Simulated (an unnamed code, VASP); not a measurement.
# W16HS32 at 2 levels of theory: results, times and hardware

The system is a slab of composition W16HS32. A run at the HSE06 level (49 atoms, 1×1×1 k mesh) needed 80 s in the unnamed code, on one NVIDIA GB300 GPU and 8 threads of an Arm Neoverse V2.

Cell: 49 atoms, edges of 12.581, 12.581 and 18.000 Å, angles of 90°, 90° and 120°. Single point with forces, populations and analysis of states, run with the unnamed code. Settings: plane waves to 420 eV with PAW; a 1×1×1 k mesh; spin-polarised. HSE06 took 80 s on one NVIDIA GB300 GPU and 8 threads of an Arm Neoverse V2. Result: largest force 0.566 eV/Å.

At one k point in this cell, the results of HSE06 may be off. The forces show that the atoms are well away from equilibrium.

The cell is the same as above. Single point with forces, stress, populations and fields on a grid, computed with VASP 6.6.1. Settings: plane waves to 400 eV with PAW (H, S, W_sv); a 1×1×1 k mesh; spin-polarised. PBEsol result: largest force 0.058 eV/Å, net moment 0.96 μB.

The HSE06 run was launched with `dft run in.yaml --threads 8 --pin off --max-ram 118750MiB --runs-dir r --events-out ev --progress --plain --backend cuda --devices 0,`.

Each time is the wall time of a single run on a shared host, where other jobs can slow it. Other jobs may have used the GPU too. The times of the unnamed code are those of a development build of December 2026. With spin, its times can include a search for a lower state. The results hold for the settings shown, and need not be converged.
